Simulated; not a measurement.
# CHSbSi at 2 levels of theory: results, times and hardware

CHSbSi (SMILES [CH]1=[Si]=[Sb]1) has 4 atoms, and is taken here as neutral and with spin multiplicity 3, which need not be its ground state. A run at the CCSD(T)/def2-TZVPP level (137 basis functions) finished in 2.6 min, on 1 thread of an Arm Neoverse V2. Every run below took under five minutes.

Neighbour distances: Si–Sb 2.76 Å, C–Sb 2.24 Å, Si–C 1.70 Å, C–H 1.09 Å. Single points, run with an electronic-structure code. Settings: unrestricted; core potential. Each one ran with 1 thread of an Arm Neoverse V2.

| Method | Basis | Energy (hartree) | Correlation energy (hartree) | Dipole (D) | Wall time | Notes |
| --- | --- | --- | --- | --- | --- | --- |
| PBE0 | def2-TZVPD (145 functions) | −568.21689 | – | 0.38 | 12 s | also forces |
| CCSD(T) | def2-TZVPP (137 functions) | −567.18895 | −0.60433 | – | 2.6 min | 10 frozen orbitals |

No ratio is drawn from the two times, since the runs differ in settings.

The CCSD(T)/def2-TZVPP run was launched with `dft run input.yaml --threads 1 --pin off --max-ram 2610MiB --events-out events.jsonl --progress --plain --runs-dir runs`.

Times are wall-clock times, each measured once on a shared host, where other jobs can slow it. The times of the program are those of a development build of December 2026. Unless noted, its times include a search for a lower state from other starts. The results hold for the settings shown, and need not be converged.
